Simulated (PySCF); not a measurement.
# Timings for C2H12GeOSi2: KT2, PBE0 and more

C2H12GeOSi2 (SMILES C[SiH]([GeH3])C[SiH2]O) has 18 atoms, and is taken here as neutral and with spin multiplicity 1. An NMR calculation at the PBE0/pcSseg-1 level (200 basis functions) finished in 36 s in PySCF, on 1 thread of an Arm Neoverse V2. Every run below took under a minute.

Neighbour distances include: Ge–Si 2.35 Å, Si–O 1.63 Å, Si–C 1.90 to 1.91 Å, Ge–H 1.50 Å. NMR calculations, run with PySCF 2.14.0 (with in-house routines). Settings: density fitting. Each run used 1 thread of an Arm Neoverse V2.

| Method | Basis | Mean C shielding (ppm) | Mean H shielding (ppm) | HOMO–LUMO gap (eV) | Wall time | Notes |
| --- | --- | --- | --- | --- | --- | --- |
| KT2 | 6-311G** (222 functions) | 190.2 | 29.74 | 6.12 | 43 s |  |
| B97-2 | pcSseg-1 (200 functions) | 186.7 | 29.60 | 8.20 | 29 s | continuum solvent, acetone |
| PBE0 | pcSseg-1 (200 functions) | 186.8 | 29.56 | 8.39 | 36 s | also field gradients and fields on a grid |

No ratio to KT2/6-311G** is drawn for B97-2/pcSseg-1 or PBE0/pcSseg-1, since the runs differ in settings.

Times are wall-clock times, each measured once on a host shared with other jobs, which makes it rough. The results hold for the settings shown, and need not be converged.
